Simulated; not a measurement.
# How long does CCSD(T) take for Al2HOCl?

Al2HOCl has 5 atoms, and is taken here as neutral and with spin multiplicity 1. A run at the CCSD(T)/def2-TZVPP level (171 basis functions) finished in 21 s, on 2 threads of an Arm Neoverse V1. Every run below took under a minute.

Neighbour distances: Al–Cl 2.09 Å, Al–O 1.68 to 1.70 Å, Al–H 1.57 Å. Single points, run with an electronic-structure code. Settings: def2-TZVPP (171 functions). Each run used 2 threads of an Arm Neoverse V1.

| Method | Energy (hartree) | Correlation energy (hartree) | HOMO–LUMO gap (eV) | Wall time | Notes |
| --- | --- | --- | --- | --- | --- |
| PBE-D4 | −1020.58048 | – | – | 1.6 s |  |
| r²SCAN-D4 | −1020.99720 | – | – | 4.1 s |  |
| B3LYP-D4 | −1021.19089 | – | – | 2.3 s |  |
| PBE0-D4 | −1020.65979 | – | 5.56 | 2.5 s |  |
| ωB97M-V | −1021.05540 | – | – | 7.5 s |  |
| CCSD(T) | −1019.63487 | −0.60285 | – | 21 s | 16 frozen orbitals |

At the same numerical settings on the same kind of machine, r²SCAN-D4 took about 2.6 times as long as PBE-D4, ωB97M-V about 4.7 times and CCSD(T) about 13 times.

The CCSD(T) run was launched with `dft run in.yaml --threads 2 --pin off --events-out ev --progress --plain --max-ram 4352MiB`.

Each time is the wall time of a single run on a shared host, where other jobs can slow it. The program was a development build of December 2026, and later builds may differ in speed. Unless noted, its times include a search for a lower state from other starts. Results belong to these settings; their convergence is not shown here.
